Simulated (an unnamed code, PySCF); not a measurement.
# How long does CCSD(T) take for C4H5F3Se?

C4H5F3Se (SMILES C=C[Se]CC(F)(F)F) has 13 atoms, and is taken here as neutral and with spin multiplicity 1. A run at the CCSD(T)/def2-SVP level (155 basis functions) needed 77 s in the unnamed code, on 4 threads of an Arm Neoverse V1.

Neighbour distances: C–Se 1.91 to 1.97 Å, C–F 1.34 to 1.35 Å, C–C 1.34 to 1.51 Å, C–H 1.09 to 1.10 Å. Single points, run with the unnamed code. Each run used 4 threads of an Arm Neoverse V1.

| Method | Basis | Energy (hartree) | Correlation energy (hartree) | Wall time | Notes |
| --- | --- | --- | --- | --- | --- |
| MP2 | def2-TZVPP (335 functions) | −2854.38437 | −1.66641 | 14 s | 16 frozen orbitals |
| CCSD(T) | def2-SVP (155 functions) | −2853.27124 | −1.40009 | 77 s | 16 frozen orbitals |

No cost ratio is given, since the runs differ in settings.

Another geometry was used too. Neighbour distances: C–Se 1.91 to 1.97 Å, C–F 1.34 to 1.35 Å, C–C 1.32 to 1.51 Å, C–H 1.08 to 1.09 Å. TDDFT calculation with polarisability, run with PySCF 2.14.0 (with in-house routines). Settings: def2-SVPD (230 functions); density fitting; PBE0 (6 singlets and 2 triplets). Result: lowest singlet excitation 4.55 eV, HOMO–LUMO gap 6.04 eV.

Neighbour distances: C–Se 1.91 to 1.97 Å, C–F 1.34 to 1.35 Å, C–C 1.32 to 1.51 Å, C–H 1.08 to 1.09 Å. Single point, run with the unnamed code. Settings: def2-SVP (155 functions); no search from other starts. r²SCAN-D4 took 2.2 s on 4 threads of an Arm Neoverse V1. Result: energy −2855.64040 hartree.

The CCSD(T)/def2-SVP run was launched with `dft run input.yaml --threads 4 --pin off --max-ram 7830MiB --events-out events.jsonl --progress --plain --runs-dir runs`.

Times are wall-clock times, each measured once on a shared host, where other jobs can slow it. The times of the unnamed code are those of a development build of December 2026. Unless noted, its times include a search for a lower state from other starts. The results hold for the settings shown, and need not be converged.
